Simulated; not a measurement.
# How long does r²SCAN take for La2ZnGa2S6O?

The system is a periodic cell of composition La2ZnGa2S6O. A run at the r²SCAN level (24 atoms, 3×3×4 k mesh) needed 1.7 min, on 1 thread of an Intel Xeon 6975P-C (Granite Rapids). Every run below took under five minutes.

Cell: 24 atoms, space group P-42_1m, edges of 9.418, 9.418 and 6.120 Å, angles of 90°, 22.62 Å³ per atom. Single points with forces, stress, populations and field gradients, computed with an electronic-structure code. Settings: a 3×3×4 k mesh; no spin polarisation. Each run used 1 thread of an Intel Xeon 6975P-C (Granite Rapids).

| Method | Basis | Gap (eV) | Pressure (GPa) | Largest force (eV/Å) | Wall time |
| --- | --- | --- | --- | --- | --- |
| PBE | PAW, 420 eV | 2.58 | 0.1 | 0.036 | 50 s |
| r²SCAN | PAW, 500 eV | 2.99 | −1.4 | 0.307 | 1.7 min |

No cost ratio is given, since the runs differ in settings.

The r²SCAN run was launched with `dft run input.yaml --threads 1 --pin off --max-ram 2560MiB --backend cpu --events-out ev --progress --plain --runs-dir out`.

Each time is the wall time of a single run on a shared host, where other jobs can slow it. The times of the program are those of a development build of December 2026. Gaps are read on the k mesh, which can miss the band edges. Results belong to these settings; their convergence is not shown here.
